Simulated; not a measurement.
# Timings for AgInSe2: PBEsol and HSE06

The system is a crystal of composition AgInSe2. A run at the HSE06 level (4 atoms, 6×6×2 k mesh) took 73 s, on 4 threads of an Arm Neoverse N1. Every run below took under five minutes.

Cell: 4 atoms, space group P3m1, edges of 4.314, 4.314 and 7.048 Å, angles of 90°, 90° and 120°, 28.40 Å³ per atom. Single points with forces and stress, computed with an electronic-structure code. Settings: plane waves to 420 eV with PAW; no spin polarisation. Hardware for each run: 4 threads of an Arm Neoverse N1.
- PBEsol (6×6×4 mesh; also fields on a grid): 5.5 s; no gap, pressure −1.2 GPa, largest force 0.321 eV/Å
- HSE06 (6×6×2 mesh): 73 s; no gap, pressure 0.2 GPa, largest force 0.158 eV/Å

No cost ratio is given, since the runs differ in settings.

The HSE06 run was launched with `dft run input.yaml --threads 4 --pin off --max-ram 3686MiB --backend cpu --events-out ev --progress --plain --runs-dir out`.

Times are wall-clock times, each measured once on a host shared with other jobs, which makes it rough. The times of the program are those of a development build of December 2026. The results hold for the settings shown, and need not be converged.
